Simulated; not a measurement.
Timings for CH5GeInO: HF and r²SCAN

CH5GeInO has 9 atoms, and is taken here as neutral and with spin multiplicity 1. A run at the r²SCAN-D4/def2-SVP level (111 basis functions) took 1.5 s, on 2 threads of an Intel Xeon at 2.7 GHz. Every run below took under ten seconds.

Neighbour distances include: In–O 2.11 Å, Ge–O 2.20 Å, Ge–C 2.06 Å, Ge–H 1.65 Å. Single points, computed with an electronic-structure code. Each one ran with 2 threads of an Intel Xeon at 2.7 GHz.

Method     Basis                     Energy (hartree)  Wall time  Notes
r²SCAN-D4  def2-SVP (111 functions)  −2383.14228       1.5 s      no search from other starts; core potential
HF         STO-3G (60 functions)     −7848.73142       0.75 s

No cost ratio is given, since the runs differ in settings.

The r²SCAN-D4/def2-SVP run was launched with:
    dft run input.yaml --threads 2 --pin off --max-ram 4350MiB --events-out events.jsonl --progress --plain --runs-dir runs

Times are wall-clock times, each measured once on a host shared with other jobs, which makes it rough. The times of the program are those of a development build of December 2026. Unless noted, its times include a search for a lower state from other starts. The results hold for the settings shown, and need not be converged.
